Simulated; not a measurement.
# C4H2ClF3 at 3 levels of theory: results, times and hardware

C4H2ClF3 (SMILES C=C(Cl)C(F)=C(F)F) has 10 atoms, and is taken here as neutral and with spin multiplicity 1. A run at the CCSD(T)/def2-SVP level (126 basis functions) took 23 s, on 2 threads of an Intel Xeon Platinum 8488C (Sapphire Rapids). Every run below took under a minute.

Neighbour distances: C–Cl 1.73 Å, C–F 1.30 to 1.34 Å, C–C 1.34 to 1.46 Å, C–H 1.09 Å. Single points, run with an electronic-structure code. Each run used 2 threads of an Intel Xeon Platinum 8488C (Sapphire Rapids).
- MP2 (def2-TZVPP, 287 functions; 12 frozen orbitals): 12 s; energy −912.12509 hartree, correlation energy −1.54901 hartree
- CCSD(T) (def2-SVP, 126 functions; 12 frozen orbitals): 23 s; energy −911.14014 hartree, correlation energy −1.27250 hartree

No ratio is drawn from the two times, since the runs differ in settings.

Another geometry was used too. Neighbour distances: C–Cl 1.73 Å, C–F 1.32 to 1.35 Å, C–C 1.33 to 1.46 Å, C–H 1.07 to 1.08 Å. Single point, run with an electronic-structure code. Settings: def2-SVP (126 functions); no search from other starts. r²SCAN-D4 took 2.7 s on 2 threads of an Intel Xeon Platinum 8488C (Sapphire Rapids). Result: energy −912.55721 hartree.

The CCSD(T)/def2-SVP run was launched with `dft run input.yaml --threads 2 --pin off --max-ram 4350MiB --events-out events.jsonl --progress --plain --runs-dir runs`.

Times are wall-clock times, each measured once on a host shared with other jobs, which makes it rough. The program was a development build of December 2026, and later builds may differ in speed. Unless noted, its times include a search for a lower state from other starts. Results belong to these settings; their convergence is not shown here.
